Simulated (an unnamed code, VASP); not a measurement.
# What PBE and HSE06 cost for BeSe

The system is a crystal of composition BeSe. A run at the HSE06 level (2 atoms, 6×6×6 k mesh) finished in 33 s in the unnamed code, on 2 threads of an Arm Neoverse V1.

Cell: 2 atoms, space group Fm-3m, edges of 3.477 Å, angles of 60°, 14.87 Å³ per atom. Single points with forces and stress, computed with the unnamed code. Settings: no spin polarisation.

| Method | Basis | k mesh | Gap (eV) | Pressure (GPa) | Wall time | Hardware | Notes |
| --- | --- | --- | --- | --- | --- | --- | --- |
| PBE | PAW, 420 eV | 6×6×6 | 0.01 | 0.3 | 0.52 s | 4 threads, Arm Neoverse N1 | also fields on a grid |
| r²SCAN | PAW, 500 eV | 8×8×8 | 0.35 | 0.0 | 1.4 s | 2 threads, Arm Neoverse V1 |  |
| HSE06 | PAW, 420 eV | 6×6×6 | 0.59 | −1.4 | 33 s | 2 threads, Arm Neoverse V1 | also bands on a path and fields on a grid |
| PBE0 | PAW, 420 eV | 6×6×6 | 1.25 | −1.3 | 33 s | 2 threads, Arm Neoverse V1 | also bands on a path |

No ratio to PBE is drawn for r²SCAN, HSE06 or PBE0, since the runs differ in hardware and settings. The gap is 0.58 eV wider with HSE06 than with PBE.

The starting cell is the same as above. Relaxation of cell and atoms, computed with VASP 6.6.1. Settings: plane waves to 600 eV with PAW (Be, Se); a 6×6×6 k mesh; no spin polarisation; HSE06. Result: relaxed volume 14.62 Å³/atom, gap 0.60 eV.

Starting cell: 2 atoms, space group Fm-3m, edges of 3.479 Å, angles of 60°, 14.88 Å³ per atom. Relaxations of cell and atoms, computed with the unnamed code. Settings: an 8×8×8 k mesh; no spin polarisation. Each run used 2 threads of an Arm Neoverse V1.

| Method | Basis | Relaxed volume (Å³/atom) | Gap (eV) | Wall time |
| --- | --- | --- | --- | --- |
| PBEsol | PAW, 420 eV | 14.45 | 0.06 | 1.7 s |
| r²SCAN | PAW, 500 eV | 14.87 | 0.35 | 3.1 s |

The HSE06 (unnamed code) run was launched with `dft run input.yaml --threads 2 --pin off --max-ram 2211MiB --backend cpu --events-out ev --progress --plain --runs-dir out`.

Each time is the wall time of a single run on a shared host, where other jobs can slow it. The times of the unnamed code are those of a development build of December 2026. Gaps are read on the k mesh, which can miss the band edges. The results hold for the settings shown, and need not be converged.
